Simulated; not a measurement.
# C2H4SSi: results and run times by method

C2H4SSi has 8 atoms, and is taken here as neutral and with spin multiplicity 1. A run at the CCSD(T)/def2-TZVPP level (202 basis functions) took 48 s, on 2 threads of an Arm Neoverse V2. Every run below took under a minute.

Neighbour distances: Si–C 1.69 Å, C–C 1.32 Å, S–H 1.34 to 1.35 Å, C–H 1.09 Å. No bond of normal length joins C2H2Si and H2S, which come within 2.53 Å. Single points, run with an electronic-structure code. Settings: def2-TZVPP (202 functions). Each one ran with 2 threads of an Arm Neoverse V2.

| Method | Energy (hartree) | Correlation energy (hartree) | HOMO–LUMO gap (eV) | Wall time | Notes |
| --- | --- | --- | --- | --- | --- |
| PBE-D4 | −765.81238 | – | – | 2.1 s |  |
| r²SCAN-D4 | −766.12421 | – | – | 3.8 s |  |
| B3LYP-D4 | −766.28773 | – | – | 2.4 s |  |
| PBE0-D4 | −765.87148 | – | 3.16 | 2.6 s |  |
| ωB97M-V | −766.15094 | – | – | 8.0 s |  |
| CCSD(T) | −765.13795 | −0.68297 | – | 48 s | 12 frozen orbitals |

At the same numerical settings on the same kind of machine, r²SCAN-D4 took about 1.8 times as long as PBE-D4, ωB97M-V about 3.7 times and CCSD(T) about 22 times.

The CCSD(T) run was launched with `dft run in.yaml --threads 2 --pin off --events-out ev --progress --plain --max-ram 4352MiB`.

Times are wall-clock times, each measured once on a shared host, where other jobs can slow it. The times of the program are those of a development build of December 2026. Unless noted, its times include a search for a lower state from other starts. Results belong to these settings; their convergence is not shown here.
